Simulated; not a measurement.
# InGaP2 at 2 levels of theory: results, times and hardware

The system is a crystal of composition InGaP2 with a charge of −1 per cell. A run at the r²SCAN level (4 atoms, 12×12×12 k mesh) took 79 s, on 1 thread of a virtual AMD Turin (Zen 5). Every run below took under five minutes.

Cell: 4 atoms, space group R3m, edges of 7.035 Å, angles of 33.5°, 23.62 Å³ per atom. Single points with forces and stress, computed with an electronic-structure code. Settings: a 12×12×12 k mesh; no spin polarisation.
- PBEsol (plane waves to 420 eV with PAW): 26 s on 1 thread of an Intel Xeon 6975P-C (Granite Rapids); no gap, largest force 0.400 eV/Å
- r²SCAN (plane waves to 500 eV with PAW): 79 s on 1 thread of a virtual AMD Turin (Zen 5); no gap, largest force 0.435 eV/Å

No ratio is drawn from the two times, since the runs differ in hardware and settings.

The r²SCAN run was launched with `dft run input.yaml --threads 1 --pin off --max-ram 2560MiB --backend cpu --events-out ev --progress --plain --runs-dir out`.

Times are wall-clock times, each measured once on a shared host, where other jobs can slow it. The times of the program are those of a development build of December 2026. Results belong to these settings; their convergence is not shown here.
